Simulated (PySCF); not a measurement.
# The cost of calculations on C5H6N2O2

C5H6N2O2 (SMILES CC(=O)c1noc(C)n1) has 15 atoms, and is taken here as neutral and with spin multiplicity 1. An NMR calculation at the PBE0/pcSseg-2 level (408 basis functions) needed 4.3 min in PySCF, on 2 threads of an Intel Xeon at 2.5 GHz.

Neighbour distances include: N–O 1.37 Å, C–O 1.20 to 1.34 Å, C–N 1.29 to 1.37 Å, C–C 1.47 to 1.50 Å. NMR calculations, run with PySCF 2.14.0 (with in-house routines). Settings: pcSseg-2 (408 functions); density fitting. Each run used 2 threads of an Intel Xeon at 2.5 GHz.

| Method | Mean C shielding (ppm) | Mean H shielding (ppm) | HOMO–LUMO gap (eV) | Wall time | Notes |
| --- | --- | --- | --- | --- | --- |
| KT3 | 69.6 | 29.03 | 3.37 | 4.3 min |  |
| B97-2 | 65.0 | 29.02 | 5.43 | 2.6 min |  |
| PBE0 | 63.7 | 28.90 | 5.79 | 4.3 min | also field gradients and fields on a grid |
| ωB97X-D | 62.5 | 29.02 | 9.55 | 4.0 min |  |

On like hardware and at like settings, ωB97X-D took about as long as KT3. No ratio to KT3 is drawn for PBE0, since the runs differ in settings.

Each time is the wall time of a single run on a shared host, where other jobs can slow it. The results hold for the settings shown, and need not be converged.
